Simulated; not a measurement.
# How long does CCSD(T) take for B5?

B5 has 5 atoms, and is taken here with a charge of −1 and with spin multiplicity 1. A run at the CCSD(T)/def2-TZVPPD level (185 basis functions) needed 7.5 s, on 4 threads of an AMD EPYC 9R45 (Zen 5), building on an earlier run.

Neighbour distances: B–B 1.60 to 1.79 Å. Single points, computed with an electronic-structure code. Settings: no search from other starts; started from an earlier run. Each run used 4 threads of an AMD EPYC 9R45 (Zen 5).
- PBE-D4 (def2-TZVPD, 185 functions; also forces): 0.75 s; energy −123.79672 hartree, HOMO–LUMO gap 0.44 eV
- revPBE-D4 (def2-TZVPD, 185 functions): 0.65 s; energy −123.97882 hartree, HOMO–LUMO gap 0.45 eV
- r²SCAN-D4 (def2-TZVPD, 185 functions): 1.0 s; energy −123.89683 hartree, HOMO–LUMO gap 0.62 eV
- CAM-B3LYP-D4 (def2-TZVPD, 185 functions): 0.95 s; energy −123.86136 hartree, HOMO–LUMO gap 4.13 eV
- PBE0-D4 (def2-TZVPD, 185 functions): 0.75 s; energy −123.80347 hartree, HOMO–LUMO gap 2.03 eV
- CCSD(T) (def2-TZVPPD, 185 functions; 5 frozen orbitals): 7.5 s; energy −123.63386 hartree, correlation energy −0.56964 hartree

No ratio to PBE-D4/def2-TZVPD is drawn for the higher levels, since the runs differ in settings. The highest filled level lies above zero in at least one run, where the extra charge is then held only by the finite basis.

The CCSD(T)/def2-TZVPPD run was launched with `dft run in.yaml --threads 4 --pin off --events-out ev --progress --plain --max-ram 3916MiB`.

Times are wall-clock times, each measured once on a shared host, where other jobs can slow it. The times of the program are those of a development build of December 2026. Results belong to these settings; their convergence is not shown here.
